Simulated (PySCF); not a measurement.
C6H15PSi: results and run times by method

C6H15PSi (SMILES CCC1CP([SiH3])C1C) has 23 atoms, and is taken here as neutral and with spin multiplicity 1. An NMR calculation at the B3LYP/pcSseg-1 level (225 basis functions) finished in 48 s in PySCF, on 1 thread of an Arm Neoverse V1. Every run below took under a minute.

Neighbour distances include: Si–P 2.26 Å, C–P 1.89 to 1.91 Å, C–C 1.52 to 1.55 Å, Si–H 1.50 Å. NMR calculations, computed with PySCF 2.14.0 (with in-house routines). Settings: pcSseg-1 (225 functions); density fitting. Each run used 1 thread of an Arm Neoverse V1.

Method  Mean C shielding (ppm)  Mean H shielding (ppm)  HOMO–LUMO gap (eV)  Wall time  Notes
B3LYP   152.5                   29.41                   6.26                48 s
PBE0    159.2                   29.22                   6.75                48 s       continuum solvent, methanol

No ratio is drawn from the two times, since the runs differ in settings.

Times are wall-clock times, each measured once on a shared host, where other jobs can slow it. Results belong to these settings; their convergence is not shown here.
